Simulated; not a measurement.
# Timings for CH3FZn: PBE, CCSD(T) and more

CH3FZn has 6 atoms, and is taken here with a charge of +1 and with spin multiplicity 2. A run at the CCSD(T)/def2-TZVPP level (168 basis functions) finished in 79 s, on 2 threads of an Intel Xeon Platinum 8175M (Skylake). Every run below took under five minutes.

Neighbour distances: Zn–C 1.97 Å, C–F 1.40 Å, Zn–H 1.54 Å, C–H 1.10 Å. Single points, run with an electronic-structure code. Settings: unrestricted. Each run used 2 threads of an Intel Xeon Platinum 8175M (Skylake).

| Method | Basis | Energy (hartree) | Correlation energy (hartree) | Wall time | Notes |
| --- | --- | --- | --- | --- | --- |
| PBE-D4 | def2-TZVPP (168 functions) | −1918.40474 | – | 13 s |  |
| r²SCAN-D4 | def2-TZVPP (168 functions) | −1918.73484 | – | 11 s |  |
| B3LYP-D4 | def2-TZVPP (168 functions) | −1918.87083 | – | 8.0 s |  |
| PBE0-D4 | def2-TZVPP (168 functions) | −1918.41757 | – | 7.0 s |  |
| ωB97M-V | def2-TZVPP (168 functions) | −1918.65654 | – | 19 s |  |
| B2PLYP | def2-TZVPP (168 functions) | −1918.43599 | – | 12 s | 11 frozen orbitals |
| MP2 | def2-QZVPP (304 functions) | −1917.55211 | −0.97106 | 59 s | 11 frozen orbitals |
| CCSD(T) | def2-TZVPP (168 functions) | −1917.44121 | −0.90821 | 79 s | 11 frozen orbitals |

No ratio to PBE-D4/def2-TZVPP is drawn for the higher levels, because of different settings or searches for a lower state.

The CCSD(T)/def2-TZVPP run was launched with `dft run in.yaml --threads 2 --pin off --events-out ev --progress --plain --max-ram 4352MiB`.

Times are wall-clock times, each measured once on a host shared with other jobs, which makes it rough. The times of the program are those of a development build of December 2026. Unless noted, its times include a search for a lower state from other starts. Results belong to these settings; their convergence is not shown here.
